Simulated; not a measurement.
# C2H4FSn at 2 levels of theory: results, times and hardware

C2H4FSn (SMILES C[C](F)=[SnH+]) has 8 atoms, and is taken here with a charge of +1 and with spin multiplicity 1. A run at the r²SCAN-D4/def2-SVP level (88 basis functions) took 3.3 s, on 1 thread of an Arm Neoverse V1.

Neighbour distances include: Sn–C 2.54 Å, C–F 1.32 Å, C–C 1.46 Å, Sn–H 2.10 Å. Single points, computed with an electronic-structure code. Each one ran with 1 thread of an Arm Neoverse V1.
- r²SCAN-D4 (def2-SVP, 88 functions; no search from other starts; core potential): 3.3 s; energy −392.16025 hartree
- HF (STO-3G, 46 functions): 0.93 s; energy −6138.05354 hartree

No ratio is drawn from the two times, since the runs differ in settings.

The r²SCAN-D4/def2-SVP run was launched with `dft run input.yaml --threads 1 --pin off --max-ram 2610MiB --events-out events.jsonl --progress --plain --runs-dir runs`.

Times are wall-clock times, each measured once on a shared host, where other jobs can slow it. The program was a development build of December 2026, and later builds may differ in speed. Unless noted, its times include a search for a lower state from other starts. The results hold for the settings shown, and need not be converged.
